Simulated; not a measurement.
# Timings for NaTi4N3: PBE and r²SCAN

The system is a crystal of composition NaTi4N3. A run at the r²SCAN level (16 atoms, 12×12×2 k mesh) finished in 54 s, on 1 thread of an Intel Xeon Platinum 8488C (Sapphire Rapids).

Cell: 16 atoms, space group P6_3/mmc, edges of 3.016, 3.016 and 26.039 Å, angles of 90°, 90° and 120°, 12.82 Å³ per atom. Single points with forces and stress, run with an electronic-structure code. Settings: no spin polarisation. Each one ran with 1 thread of an Intel Xeon Platinum 8488C (Sapphire Rapids).
- PBE (plane waves to 420 eV with PAW; 12×12×1 mesh): 14 s; no gap, pressure 0.0 GPa, largest force 0.005 eV/Å
- r²SCAN (plane waves to 500 eV with PAW; 12×12×2 mesh): 54 s; no gap, pressure −1.8 GPa, largest force 0.122 eV/Å

No cost ratio is given, since the runs differ in settings.

The r²SCAN run was launched with `dft run input.yaml --threads 1 --pin off --max-ram 2560MiB --backend cpu --events-out ev --progress --plain --runs-dir out`.

Times are wall-clock times, each measured once on a shared host, where other jobs can slow it. The program was a development build of December 2026, and later builds may differ in speed. Results belong to these settings; their convergence is not shown here.
